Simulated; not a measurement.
# What LDA and CCSD(T) cost for CH5BGeO2

CH5BGeO2 (SMILES BO[C](=O)[GeH3]) has 10 atoms, and is taken here as neutral and with spin multiplicity 1. A run at the CCSD(T)/def2-TZVPP level (242 basis functions) needed 3.9 min, on 4 threads of an Arm Neoverse V1.

Neighbour distances include: Ge–C 2.00 Å, C–O 1.19 to 1.38 Å, B–O 1.37 Å, Ge–H 1.53 Å. Single points, run with an electronic-structure code. Each run used 4 threads of an Arm Neoverse V1.

| Method | Basis | Energy (hartree) | Correlation energy (hartree) | HOMO–LUMO gap (eV) | Dipole (D) | Wall time | Notes |
| --- | --- | --- | --- | --- | --- | --- | --- |
| LDA | def2-TZVPP (242 functions) | −2288.61923 | – | 3.95 | – | 1.4 s |  |
| BLYP-D4 | def2-TZVPP (242 functions) | −2293.53648 | – | 4.08 | – | 2.1 s |  |
| B97M-V | def2-TZVPP (242 functions) | −2293.09414 | – | 4.75 | – | 11 s |  |
| r²SCAN-D4 | def2-TZVPP (242 functions) | −2293.39349 | – | 4.61 | 1.84 | 5.5 s | also forces |
| BHLYP-D4 | def2-TZVPP (242 functions) | −2293.39381 | – | 9.12 | – | 3.6 s |  |
| HSE06-D4 | def2-TZVPP (242 functions) | −2293.00046 | – | 5.79 | – | 3.7 s |  |
| PBE0-D4 | def2-TZVPP (242 functions) | −2293.01125 | – | 6.58 | – | 3.2 s |  |
| PBE-QIDH | def2-TZVPP (242 functions) | −2292.64641 | – | – | – | 6.5 s | 13 frozen orbitals |
| MP2 | def2-QZVPP (467 functions) | −2292.01196 | −1.29237 | – | – | 27 s | 13 frozen orbitals |
| RPA@PBE | def2-TZVPP (242 functions) | −2292.14555 | −1.55810 | – | – | 6.0 s | 13 frozen orbitals |
| CCSD(T) | def2-TZVPP (242 functions) | −2291.70853 | −1.04109 | – | – | 3.9 min | 13 frozen orbitals |

On like hardware and at like settings, PBE-QIDH/def2-TZVPP took about 4.7 times as long as LDA/def2-TZVPP, RPA@PBE/def2-TZVPP about 4.3 times and CCSD(T)/def2-TZVPP about 170 times. No ratio to LDA/def2-TZVPP is drawn for r²SCAN-D4/def2-TZVPP or MP2/def2-QZVPP, since the runs differ in settings.

Times are wall-clock times, each measured once on a host shared with other jobs, which makes it rough. The program was a development build of December 2026, and later builds may differ in speed. Unless noted, its times include a search for a lower state from other starts. The results hold for the settings shown, and need not be converged.
